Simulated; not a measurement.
# YAuCl4 at 2 levels of theory: results, times and hardware

The system is a crystal of composition YAuCl4. A run at the r²SCAN level (6 atoms, 4×4×8 k mesh) needed 17 s, on 1 thread of an Intel Xeon 6975P-C (Granite Rapids), building on an earlier run. Every run below took under five minutes.

Cell: 6 atoms, space group Cmmm, edges of 7.044, 7.044 and 3.992 Å, angles of 90°, 90° and 103.9°, 32.05 Å³ per atom. Single points, run with an electronic-structure code. Settings: a 4×4×8 k mesh; no spin polarisation. Hardware for each run: 1 thread of an Intel Xeon 6975P-C (Granite Rapids).

| Method | Basis | Gap (eV) | Pressure (GPa) | Wall time | Notes |
| --- | --- | --- | --- | --- | --- |
| PBE | PAW, 420 eV | 1.36 | 0.0 | 65 s | also forces, stress, bands on a path, DOS, Bader charges and populations |
| r²SCAN | PAW, 500 eV | 1.75 | – | 17 s | started from an earlier run; also analysis of states |

No cost ratio is given, since the runs differ in settings.

The r²SCAN run was launched with `dft run input.yaml --threads 1 --pin off --max-ram 2560MiB --backend cpu --events-out ev --progress --plain --runs-dir out`.

Each time is the wall time of a single run on a shared host, where other jobs can slow it. The program was a development build of December 2026, and later builds may differ in speed. Gaps are read on the k mesh, which can miss the band edges. The results hold for the settings shown, and need not be converged.
